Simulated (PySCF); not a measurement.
# The cost of calculations on C2H6Ce

C2H6Ce has 9 atoms, and is taken here with a charge of +2 and with spin multiplicity 1. A run at the B3LYP level (88 basis functions) needed 5.2 s in PySCF, on 2 threads of an Intel Xeon Platinum 8488C (Sapphire Rapids), building on an earlier run.

Neighbour distances: Ce–C 2.19 Å, Ce–H 2.75 to 2.82 Å, C–H 1.11 to 1.12 Å. Single points with forces, run with PySCF 2.14.0. Settings: Ce lcecp-2-SVP with ECP46, C def2-SVP, H def2-SVP (88 functions); density fitting; started from an earlier run. Each run used 2 threads of an Intel Xeon Platinum 8488C (Sapphire Rapids).

| Method | Energy (hartree) | HOMO–LUMO gap (eV) | Wall time |
| --- | --- | --- | --- |
| BP86 | −117.64891 | 2.68 | 6.0 s |
| B3LYP | −117.58775 | 4.17 | 5.2 s |

No cost ratio is given, because of a start from an earlier run.

The B3LYP run was launched with `OMP_NUM_THREADS=2 python run.py`.

Each time is the wall time of a single run on a host shared with other jobs, which makes it rough. Results belong to these settings; their convergence is not shown here.
